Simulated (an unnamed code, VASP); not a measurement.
# Timings for Cd5Zn5Te10: PBEsol, HSE06 and more

The system is an interface cell of composition Cd5Zn5Te10. A run at the HSE06 level (20 atoms, 4×4×1 k mesh) finished in 38 s in the unnamed code, on one NVIDIA GB300 GPU and 8 threads of an Arm Neoverse V2.

Cell: 20 atoms, edges of 4.289, 4.289 and 32.749 Å, angles of 90°. Single points with forces, populations and analysis of states, run with the unnamed code. Settings: a 4×4×1 k mesh; no spin polarisation. Hardware for each run: one NVIDIA GB300 GPU and 8 threads of an Arm Neoverse V2.

| Method | Basis | Gap (eV) | Largest force (eV/Å) | Wall time |
| --- | --- | --- | --- | --- |
| r²SCAN | PAW, 500 eV | 1.41 | 0.053 | 4.4 s |
| HSE06 | PAW, 420 eV | 1.80 | 0.038 | 38 s |

No ratio is drawn from the two times, since the runs differ in settings.

The cell is the same as above. Single points with forces and stress, computed with VASP 6.6.1. Settings: no spin polarisation.

| Method | Basis | k mesh | Gap (eV) | Largest force (eV/Å) | Hardware | Notes |
| --- | --- | --- | --- | --- | --- | --- |
| PBEsol | PAW (Cd, Te, Zn), 400 eV | 6×6×1 | 0.78 | 0.012 | 1 MPI rank, AMD EPYC (Zen 5) |  |
| r²SCAN | PAW (Cd, Te, Zn), 440 eV | 4×4×1 | 1.40 | 0.062 | 1 MPI rank, Intel Xeon | also fields on a grid |

The HSE06 run was launched with `dft run in.yaml --threads 8 --pin off --max-ram 118750MiB --runs-dir r --events-out ev --progress --plain --backend cuda --devices 0,`.

Each time is the wall time of a single run on a host shared with other jobs, which makes it rough. Other jobs may have used the GPU too. The unnamed code was a development build of December 2026, and later builds may differ in speed. Gaps lie between the cell's highest filled and lowest empty level on the k mesh. Results belong to these settings; their convergence is not shown here.
